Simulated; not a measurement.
# How long does CCSDT(Q) take for LiGaH2?

LiGaH2 has 4 atoms, and is taken here as neutral and with spin multiplicity 5, which need not be its ground state. A run at the CCSDT(Q)/6-31G level (42 basis functions) needed 4.5 s, on 1 thread of an AMD EPYC 9B14.

Neighbour distances: Li–Ga 2.34 Å, Ga–H 1.65 Å, Li–H 1.86 Å. Single points, run with an electronic-structure code. Settings: 6-31G (42 functions). Hardware for each run: 1 thread of an AMD EPYC 9B14.

| Method | Energy (hartree) | Correlation energy (hartree) | Wall time | Notes |
| --- | --- | --- | --- | --- |
| PBE | −1932.60909 | – | 1.9 s | unrestricted |
| revPBE | −1932.79238 | – | 1.8 s | unrestricted |
| r²SCAN | −1932.91024 | – | 4.0 s | unrestricted |
| HF | −1931.27080 | – | 1.6 s | unrestricted |
| B3LYP | −1932.98827 | – | 3.8 s | unrestricted |
| PBE0 | −1932.66049 | – | 1.4 s | unrestricted |
| ωB97M-V | −1932.78995 | – | 6.0 s | unrestricted |
| B2PLYP | −1932.48713 | – | 1.7 s | 15 frozen orbitals; unrestricted |
| RPA@PBE | −1931.34973 | −0.10179 | 3.1 s | 15 frozen orbitals; unrestricted |
| FIC-NEVPT4(SD)(6,5) | −1931.31060 | – | 0.72 s | frozen core; restricted open-shell; no search from other starts |
| CCSD(T) | −1931.31752 | −0.04672 | 1.9 s | 15 frozen orbitals; unrestricted |
| CCSDT(Q) | −1931.31788 | −0.04707 | 4.5 s | 15 frozen orbitals; unrestricted |

No ratio to PBE is drawn for the higher levels, because of different settings or searches for a lower state. CCSDT(Q) lies 0.36 millihartree below CCSD(T).

The CCSDT(Q) run was launched with `dft run in.yaml --threads 1 --pin off --events-out ev --progress --plain --max-ram 2393MiB`.

Times are wall-clock times, each measured once on a host shared with other jobs, which makes it rough. The times of the program are those of a development build of December 2026. Unless noted, its times include a search for a lower state from other starts. Results belong to these settings; their convergence is not shown here.
